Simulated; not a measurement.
# How long does HSE06 take for MoSeS?

The system is a crystal of composition MoSeS. A run at the HSE06 level (6 atoms, 6×6×2 k mesh) finished in 12 min, on 1 thread of an Intel Xeon Gold 6455B (Sapphire Rapids).

Cell: 6 atoms, space group P6_3mc, edges of 3.252, 3.252 and 14.563 Å, angles of 90°, 90° and 120°, 22.23 Å³ per atom. Single points, run with an electronic-structure code. Settings: no spin polarisation. Hardware for each run: 1 thread of an Intel Xeon Gold 6455B (Sapphire Rapids).
- PBE (plane waves to 420 eV with PAW; 12×12×2 mesh; started from an earlier run; also analysis of states): 13 s; gap 1.33 eV
- r²SCAN (plane waves to 500 eV with PAW; 12×12×2 mesh; also forces and stress): 20 s; gap 1.41 eV, pressure −1.2 GPa, largest force 0.255 eV/Å
- HSE06 (plane waves to 420 eV with PAW; 6×6×2 mesh; also forces, stress, bands on a path, DOS, populations and fields on a grid): 12 min; gap 1.83 eV, pressure −4.0 GPa, largest force 0.594 eV/Å

No ratio to PBE is drawn for r²SCAN or HSE06, since the runs differ in settings.

The HSE06 run was launched with `dft run input.yaml --threads 1 --pin off --max-ram 2560MiB --backend cpu --events-out ev --progress --plain --runs-dir out`.

Times are wall-clock times, each measured once on a host shared with other jobs, which makes it rough. The program was a development build of December 2026, and later builds may differ in speed. Gaps are read on the k mesh, which can miss the band edges. Results belong to these settings; their convergence is not shown here.
